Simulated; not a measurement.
Timings for CH5BFO: r²SCAN, CCSD(T) and more

CH5BFO (SMILES CB([OH2+])F) has 9 atoms, and is taken here with a charge of +1 and with spin multiplicity 1. A run at the CCSD(T)/def2-TZVP level (154 basis functions) needed 37 s, on 2 threads of an Intel Xeon at 2.5 GHz (Skylake/Cascade Lake).

Neighbour distances include: B–F 1.29 Å, B–O 1.49 Å, B–C 1.52 Å, O–H 0.98 Å. Single points, computed with an electronic-structure code. Hardware for each run: 2 threads of an Intel Xeon at 2.5 GHz (Skylake/Cascade Lake).

Method   Basis                       Energy (hartree)  Correlation energy (hartree)  HOMO–LUMO gap (eV)  Wall time  Notes
PBE0     def2-TZVPD (199 functions)  −240.68324        –                             10.28               6.9 s      also forces
CCSD(T)  def2-TZVP (154 functions)   −240.50005        −0.79393                      –                   37 s       4 frozen orbitals

No cost ratio is given, since the runs differ in settings.

Another geometry was used too. Neighbour distances include: B–F 1.29 Å, B–O 1.44 Å, B–C 1.54 Å, O–H 0.97 to 0.98 Å. Single point, computed with an electronic-structure code. Settings: def2-SVP (81 functions); no search from other starts. r²SCAN-D4 took 1.7 s on 2 threads of an Intel Xeon at 2.5 GHz (Skylake/Cascade Lake). Result: energy −240.53550 hartree.

The CCSD(T)/def2-TZVP run was launched with:
    dft run input.yaml --threads 2 --pin off --max-ram 4350MiB --events-out events.jsonl --progress --plain --runs-dir runs

Each time is the wall time of a single run on a host shared with other jobs, which makes it rough. The program was a development build of December 2026, and later builds may differ in speed. Unless noted, its times include a search for a lower state from other starts. Results belong to these settings; their convergence is not shown here.
